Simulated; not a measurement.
GeSi2H7Cl at 2 levels of theory: results, times and hardware

GeSi2H7Cl has 11 atoms, and is taken here as neutral and with spin multiplicity 1. A run at the r²SCAN-D4/def2-SVP level (121 basis functions) finished in 1.9 s, on 2 threads of an Intel Xeon Platinum 8375C (Ice Lake).

Neighbour distances: Ge–Si 2.41 Å, Si–Cl 2.00 Å, Ge–H 1.62 Å, Si–H 1.46 to 1.48 Å. No bond of normal length joins SiH3Cl and GeSiH4, which come within 2.83 Å. Single points, computed with an electronic-structure code. Each one ran with 2 threads of an Intel Xeon Platinum 8375C (Ice Lake).

Method     Basis                     Energy (hartree)  HOMO–LUMO gap (eV)  Wall time  Notes
r²SCAN-D4  def2-SVP (121 functions)  −3119.68701       1.86                1.9 s      no search from other starts
HF         STO-3G (52 functions)     −3081.58231       –                   0.39 s

No ratio is drawn from the two times, since the runs differ in settings.

The r²SCAN-D4/def2-SVP run was launched with:
    dft run input.yaml --threads 2 --pin off --max-ram 4350MiB --events-out events.jsonl --progress --plain --runs-dir runs

Each time is the wall time of a single run on a shared host, where other jobs can slow it. The times of the program are those of a development build of December 2026. Unless noted, its times include a search for a lower state from other starts. The results hold for the settings shown, and need not be converged.
